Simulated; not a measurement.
# The cost of calculations on Sc2SiS

The system is a crystal of composition Sc2SiS. A run at the r²SCAN level (4 atoms, 12×12×12 k mesh) finished in 94 s, on 1 thread of an Intel Xeon at 2.5 GHz (Skylake/Cascade Lake). Every run below took under five minutes.

Starting cell: 4 atoms, space group R-3m, edges of 6.416 Å, angles of 33.5°, 17.93 Å³ per atom. Relaxation of cell and atoms, run with an electronic-structure code. Settings: plane waves to 420 eV with PAW; a 4×4×4 k mesh; no spin polarisation. PBE took 18 s on 1 thread of an Intel Xeon at 2.5 GHz (Skylake/Cascade Lake). Result: relaxed volume 19.20 Å³/atom, no gap.

Another cell: 4 atoms, space group R-3m, edges of 6.694 Å, angles of 32.4°, 19.13 Å³ per atom. Single point with forces and stress, run with an electronic-structure code. Settings: plane waves to 500 eV with PAW; a 12×12×12 k mesh; no spin polarisation. r²SCAN took 94 s on 1 thread of an Intel Xeon at 2.5 GHz (Skylake/Cascade Lake). Result: no gap, pressure 0.1 GPa, largest force 0.136 eV/Å.

The r²SCAN run was launched with `dft run input.yaml --threads 1 --pin off --max-ram 2560MiB --backend cpu --events-out ev --progress --plain --runs-dir out`.

Each time is the wall time of a single run on a host shared with other jobs, which makes it rough. The program was a development build of December 2026, and later builds may differ in speed. The 4×4×4 mesh is coarse, and a denser one would cost more. The results hold for the settings shown, and need not be converged.
